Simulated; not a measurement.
# CH6OSSn: results and run times by method

CH6OSSn has 10 atoms, and is taken here with a charge of +1 and with spin multiplicity 2. A run at the revPBE0-D4/def2-TZVP level (185 basis functions) needed 8.0 s, on 4 threads of an Intel Xeon Platinum 8488C (Sapphire Rapids). Every run below took under ten seconds.

Neighbour distances include: Sn–S 2.56 Å, Sn–O 1.77 Å, C–O 1.35 Å, Sn–H 1.45 to 1.76 Å. No bond of normal length joins CH5OSSn and H, which come within 1.45 Å. The geometry need not be a minimum. Single point, run with an electronic-structure code. Settings: def2-TZVP (185 functions); unrestricted; core potential. revPBE0-D4 took 8.0 s on 4 threads of an Intel Xeon Platinum 8488C (Sapphire Rapids). Result: energy −728.96501 hartree.

Another geometry was used too. Neighbour distances include: Sn–S 3.00 Å, Sn–O 2.45 Å, C–O 1.76 Å, Sn–H 2.12 Å. No bond of normal length joins its 5 pieces, which come within 1.37 Å. The geometry need not be a minimum. Single point, run with an electronic-structure code. Settings: def2-mTZVPP (136 functions); restricted open-shell; core potential. SVWN5 took 3.5 s on 4 threads of an Intel Xeon Platinum 8488C (Sapphire Rapids). Result: energy −726.26077 hartree.

The revPBE0-D4/def2-TZVP run was launched with `dft run in.yaml --threads 4 --pin off --events-out ev --progress --plain --max-ram 10444MiB`.

Each time is the wall time of a single run on a shared host, where other jobs can slow it. The times of the program are those of a development build of December 2026. Unless noted, its times include a search for a lower state from other starts. Results belong to these settings; their convergence is not shown here.
